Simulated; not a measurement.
# ZnIn31As32H: results and run times by method

The system is a supercell of composition ZnIn31As32H. A run at the HSE06 level (65 atoms, 1×1×1 shifted k mesh) finished in 51 s, on one NVIDIA GB200 GPU and 8 threads of an Arm Neoverse V2. Every run below took under a minute.

Cell: 65 atoms, edges of 12.175 Å, angles of 90°, 27.76 Å³ per atom. Single point with forces, populations and analysis of states, computed with an electronic-structure code. Settings: plane waves to 420 eV with PAW; a 1×1×1 shifted k mesh; no spin polarisation; symmetry off. HSE06 took 51 s on one NVIDIA GB200 GPU and 8 threads of an Arm Neoverse V2. Result: largest force 0.492 eV/Å.

At one k point in this cell, the results of HSE06 may be off.

Starting cell: 65 atoms, edges of 12.175 Å, angles of 90°, 27.76 Å³ per atom. Its atoms' positions may differ from those above. Relaxation of the atoms, computed with an electronic-structure code. Further output: populations. Settings: plane waves to 420 eV with PAW; a 1×1×1 shifted k mesh; no spin polarisation; symmetry off. PBEsol took 6.9 s on one NVIDIA GB200 GPU and 8 threads of an Arm Neoverse V2. Result: gap 1.06 eV.

The HSE06 run was launched with `dft run in.yaml --threads 8 --pin off --max-ram 118750MiB --runs-dir r --events-out ev --progress --plain --backend cuda --devices 0, --max-vram 170GiB`.

Each time is the wall time of a single run on a shared host, where other jobs can slow it. Other jobs may have used the GPU too. The times of the program are those of a development build of December 2026. Gaps lie between the cell's highest filled and lowest empty level on the k mesh. Results belong to these settings; their convergence is not shown here.
